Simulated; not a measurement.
The cost of calculations on C4H8Si

C4H8Si (SMILES C=CC(=C)[SiH3]) has 13 atoms, and is taken here as neutral and with spin multiplicity 1. A run at the CCSD(T)/def2-TZVPP level (278 basis functions) needed 2.7 min, on 4 threads of an Arm Neoverse V2.

Neighbour distances: Si–C 1.87 Å, C–C 1.33 to 1.46 Å, Si–H 1.49 Å, C–H 1.08 to 1.09 Å. Single points, run with an electronic-structure code. Hardware for each run: 4 threads of an Arm Neoverse V2.

Method      Basis                       Energy (hartree)  Correlation energy (hartree)  HOMO–LUMO gap (eV)  Dipole (D)  Wall time  Notes
LDA         def2-TZVPP (278 functions)  −444.09126        –                             3.97                –           1.2 s
BLYP-D4     def2-TZVPP (278 functions)  −446.68864        –                             3.98                –           2.1 s
B97M-V      def2-TZVPP (278 functions)  −446.68175        –                             4.37                –           8.5 s
r²SCAN-D4   def2-TZVPP (278 functions)  −446.62378        –                             4.32                0.73        4.5 s      also forces
HSE06-D4    def2-TZVPP (278 functions)  −446.41795        –                             5.15                –           3.0 s
PBE0-D4     def2-TZVPP (278 functions)  −446.43489        –                             5.92                –           2.7 s
r²SCAN0-D4  def2-TZVPP (278 functions)  −446.60440        –                             6.12                –           4.7 s
B2PLYP      def2-TZVPP (278 functions)  −446.47949        –                             –                   –           6.0 s      9 frozen orbitals
MP2         def2-QZVPP (538 functions)  −445.92663        −0.82390                      –                   –           26 s       9 frozen orbitals
RPA@PBE     def2-TZVPP (278 functions)  −446.36291        −1.33230                      –                   –           5.5 s      9 frozen orbitals
CCSD(T)     def2-TZVPP (278 functions)  −445.95153        −0.86477                      –                   –           2.7 min    9 frozen orbitals

On like hardware and at like settings, B2PLYP/def2-TZVPP took about 5.0 times as long as LDA/def2-TZVPP, RPA@PBE/def2-TZVPP about 4.6 times and CCSD(T)/def2-TZVPP about 130 times. No ratio to LDA/def2-TZVPP is drawn for r²SCAN-D4/def2-TZVPP or MP2/def2-QZVPP, since the runs differ in settings.

The CCSD(T)/def2-TZVPP run was launched with:
    dft run in.yaml --threads 4 --pin off --events-out ev --progress --plain --max-ram 10444MiB

Each time is the wall time of a single run on a shared host, where other jobs can slow it. The times of the program are those of a development build of December 2026. Unless noted, its times include a search for a lower state from other starts. Results belong to these settings; their convergence is not shown here.
